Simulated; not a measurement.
# What PBE and HSE06 cost for Ga36N37H3

The system is a slab of composition Ga36N37H3. A run at the HSE06-D3(BJ) level (76 atoms, 1×1×1 k mesh) needed 2.6 min, on 8 threads of an Intel Xeon Platinum 8559C (Emerald Rapids). Every run below took under five minutes.

Cell: 76 atoms, edges of 9.567, 10.370 and 21.944 Å, angles of 90°. Single points, computed with an electronic-structure code. Settings: a 1×1×1 k mesh; no spin polarisation.
- PBE (plane waves to 420 eV with PAW; also forces): 2.4 s on one NVIDIA H100 GPU and 4 threads of an AMD EPYC 7R13 (Zen 3); gap 0.71 eV, largest force 2.424 eV/Å
- RPBE (plane waves to 420 eV with PAW; also forces): 2.4 s on one NVIDIA H100 GPU and 4 threads of an AMD EPYC 7R13 (Zen 3); gap 0.74 eV, largest force 2.294 eV/Å
- r²SCAN (plane waves to 500 eV with PAW; also forces): 4.3 s on one NVIDIA H100 GPU and 4 threads of an AMD EPYC 7R13 (Zen 3); gap 0.99 eV, largest force 2.848 eV/Å
- HSE06-D3(BJ) (plane waves to 420 eV with PAW): 2.6 min on 8 threads of an Intel Xeon Platinum 8559C (Emerald Rapids); gap 1.78 eV
- HSE06-D3(BJ) (plane waves to 420 eV with PAW): 12 s on one NVIDIA H100 GPU and 4 threads of an AMD EPYC 7R13 (Zen 3); gap 1.78 eV

No ratio to PBE is drawn for r²SCAN, HSE06-D3(BJ) (CPU) or HSE06-D3(BJ) (GPU), since the runs differ in hardware or settings. From PBE to HSE06-D3(BJ) (CPU) the gap goes from 0.71 to 1.78 eV. The forces show that the atoms are well away from equilibrium.

The HSE06-D3(BJ) (CPU) run was launched with `dft run input.yaml --threads 8 --pin off --max-ram 15360MiB --backend cpu --events-out ev --progress --plain --runs-dir out`.

Each time is the wall time of a single run on a shared host, where other jobs can slow it. Other jobs may have used the GPU too. The times of the program are those of a development build of December 2026. Gaps lie between the cell's highest filled and lowest empty level on the k mesh. Results belong to these settings; their convergence is not shown here.
